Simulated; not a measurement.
# How long does CCSD(T) take for C3H7BFN?

C3H7BFN (SMILES CC(BN)=CF) has 13 atoms, and is taken here as neutral and with spin multiplicity 1. A run at the CCSD(T)/def2-TZVPP level (284 basis functions) took 6.0 min, on 4 threads of an Arm Neoverse V1. Every run below took under ten minutes.

Neighbour distances include: C–F 1.34 Å, C–C 1.33 to 1.50 Å, B–N 1.39 Å, B–C 1.55 Å. Single points, computed with an electronic-structure code. Hardware for each run: 4 threads of an Arm Neoverse V1.

| Method | Basis | Energy (hartree) | Correlation energy (hartree) | HOMO–LUMO gap (eV) | Dipole (D) | Wall time | Notes |
| --- | --- | --- | --- | --- | --- | --- | --- |
| PBE-D4 | def2-TZVPP (284 functions) | −297.77290 | – | 4.67 | 2.28 | 3.2 s | also forces |
| r²SCAN-D4 | def2-TZVPP (284 functions) | −297.96933 | – | 5.10 | 2.29 | 6.0 s | also forces |
| PBE0-D4 | def2-TZVPP (284 functions) | −297.79605 | – | 6.81 | – | 3.5 s |  |
| ωB97M-V | def2-TZVPP (284 functions) | −298.01171 | – | 11.08 | 2.32 | 14 s | also forces |
| ωB97X-V | def2-TZVPP (284 functions) | −298.03738 | – | 11.30 | – | 9.0 s |  |
| B2PLYP | def2-TZVPP (284 functions) | −297.89772 | – | – | – | 7.5 s | 6 frozen orbitals |
| MP2 | def2-QZVPP (552 functions) | −297.54905 | −1.13100 | – | – | 34 s | 6 frozen orbitals |
| CCSD(T) | def2-TZVPP (284 functions) | −297.54242 | −1.13793 | – | – | 6.0 min | 6 frozen orbitals |

On like hardware and at like settings, r²SCAN-D4/def2-TZVPP took about 1.9 times as long as PBE-D4/def2-TZVPP, and ωB97M-V/def2-TZVPP about 4.2 times. No ratio to PBE-D4/def2-TZVPP is drawn for the other higher levels, since the runs differ in settings.

The CCSD(T)/def2-TZVPP run was launched with `dft run in.yaml --threads 4 --pin off --events-out ev --progress --plain --max-ram 10444MiB`.

Times are wall-clock times, each measured once on a host shared with other jobs, which makes it rough. The times of the program are those of a development build of December 2026. Unless noted, its times include a search for a lower state from other starts. The results hold for the settings shown, and need not be converged.
